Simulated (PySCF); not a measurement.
C7H8O2 at 2 levels of theory: results, times and hardware

C7H8O2 (SMILES C#CC1CCC(=O)OC1) has 17 atoms, and is taken here as neutral and with spin multiplicity 1. An NMR calculation at the PBE0/6-311G** level (210 basis functions) finished in 30 s in PySCF, on 1 thread of an Intel Xeon Platinum 8488C (Sapphire Rapids). Every run below took under a minute.

Neighbour distances: C–O 1.20 to 1.42 Å, C–C 1.20 to 1.53 Å, C–H 1.05 to 1.10 Å. NMR calculations, run with PySCF 2.14.0 (with in-house routines). Settings: density fitting. Each run used 1 thread of an Intel Xeon Platinum 8488C (Sapphire Rapids).

Method  Basis                     Mean C shielding (ppm)  Mean H shielding (ppm)  HOMO–LUMO gap (eV)  Wall time  Notes
PBE0    6-311G** (210 functions)  119.0                   29.29                   7.83                30 s
X3LYP   6-31G-J (140 functions)   117.5                   30.01                   7.60                22 s       continuum solvent, dichloromethane; also field gradients

No cost ratio is given, since the runs differ in settings.

Each time is the wall time of a single run on a host shared with other jobs, which makes it rough. The results hold for the settings shown, and need not be converged.
